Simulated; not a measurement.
# Timings for CH3BS: LDA, CCSD(T) and more

CH3BS has 6 atoms, and is taken here as neutral and with spin multiplicity 1. A run at the CCSD(T)/def2-QZVPP level (274 basis functions) took 3.9 min, on 2 threads of an Intel Xeon 6975P-C (Granite Rapids).

Neighbour distances include: C–S 1.62 Å, B–S 2.17 Å, B–C 1.53 Å, C–H 1.09 Å. Single points, run with an electronic-structure code. Each run used 2 threads of an Intel Xeon 6975P-C (Granite Rapids).

| Method | Basis | Energy (hartree) | Correlation energy (hartree) | HOMO–LUMO gap (eV) | Dipole (D) | Wall time | Notes |
| --- | --- | --- | --- | --- | --- | --- | --- |
| LDA | def2-TZVPP (146 functions) | −460.89978 | – | 2.61 | – | 0.40 s |  |
| BLYP-D4 | def2-TZVPP (146 functions) | −462.91209 | – | 2.66 | – | 0.65 s |  |
| B97M-V | def2-TZVPP (146 functions) | −462.84421 | – | 3.11 | – | 2.1 s |  |
| r²SCAN-D4 | def2-TZVPP (146 functions) | −462.86421 | – | 2.99 | 1.70 | 1.4 s | also forces |
| CAM-B3LYP-D4 | def2-TZVPP (146 functions) | −462.90087 | – | 7.20 | – | 0.95 s |  |
| HSE06-D4 | def2-TZVPP (146 functions) | −462.69776 | – | 3.96 | – | 0.90 s |  |
| PBE0-D4 | def2-TZVPP (146 functions) | −462.70948 | – | 4.75 | – | 0.75 s |  |
| PBE-QIDH | def2-TZVPP (146 functions) | −462.60712 | – | – | – | 1.3 s | 7 frozen orbitals |
| MP2 | aug-pcseg-2 (211 functions) | −462.23755 | −0.43560 | – | – | 0.40 s | 7 frozen orbitals; no search from other starts; density fitting |
| RPA@PBE | def2-TZVPP (146 functions) | −462.52832 | −0.76006 | – | – | 1.6 s | 7 frozen orbitals |
| CCSD(T) | def2-TZVPP (146 functions) | −462.30149 | −0.49620 | – | – | 5.5 s | 7 frozen orbitals |
| CCSD(T) | def2-QZVPP (274 functions) | −462.34343 | −0.52401 | – | – | 3.9 min | 7 frozen orbitals |

At the same numerical settings on the same kind of machine, PBE-QIDH/def2-TZVPP took about 0.60 times as long as B97M-V/def2-TZVPP, RPA@PBE/def2-TZVPP about 0.72 times and CCSD(T)/def2-TZVPP about 2.6 times. A ratio under one can come from fewer iterations or a quieter host. No ratio to B97M-V/def2-TZVPP is drawn for the other higher levels, because of different settings or a very short run.

The CCSD(T)/def2-QZVPP run was launched with `dft run in.yaml --threads 2 --pin off --events-out ev --progress --plain --max-ram 4352MiB`.

Times are wall-clock times, each measured once on a shared host, where other jobs can slow it. The program was a development build of December 2026, and later builds may differ in speed. Unless noted, its times include a search for a lower state from other starts. Results belong to these settings; their convergence is not shown here.
